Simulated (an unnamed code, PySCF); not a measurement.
# The cost of calculations on C4H5FN2

C4H5FN2 (SMILES Cn1cc(F)cn1) has 12 atoms, and is taken here as neutral and with spin multiplicity 1. An NMR calculation at the PBE0/pcSseg-1 level (144 basis functions) took 22 s in PySCF, on 1 thread of an Arm Neoverse N1.

Neighbour distances include: C–F 1.34 Å, N–N 1.32 Å, C–N 1.32 to 1.43 Å, C–C 1.38 to 1.40 Å. NMR calculations with field gradients, computed with PySCF 2.14.0 (with in-house routines). Settings: pcSseg-1 (144 functions); density fitting. Each run used 1 thread of an Arm Neoverse N1.

| Method | Mean C shielding (ppm) | Mean H shielding (ppm) | HOMO–LUMO gap (eV) | Wall time |
| --- | --- | --- | --- | --- |
| PW91 | 70.4 | 26.48 | 5.14 | 29 s |
| PBE0 | 74.5 | 26.41 | 7.28 | 22 s |

No ratio is drawn from the two times, since the runs differ in settings.

Another geometry was used too. Neighbour distances include: C–F 1.34 Å, N–N 1.32 Å, C–N 1.32 to 1.44 Å, C–C 1.38 to 1.40 Å. Single point, computed with the unnamed code. Settings: def2-SVP (123 functions); no search from other starts. r²SCAN-D4 result: energy −364.27858 hartree.

The r²SCAN-D4/def2-SVP run was launched with `dft run input.yaml --threads 2 --pin off --max-ram 4350MiB --events-out events.jsonl --progress --plain --runs-dir runs`.

Times are wall-clock times, each measured once on a host shared with other jobs, which makes it rough. The results hold for the settings shown, and need not be converged.
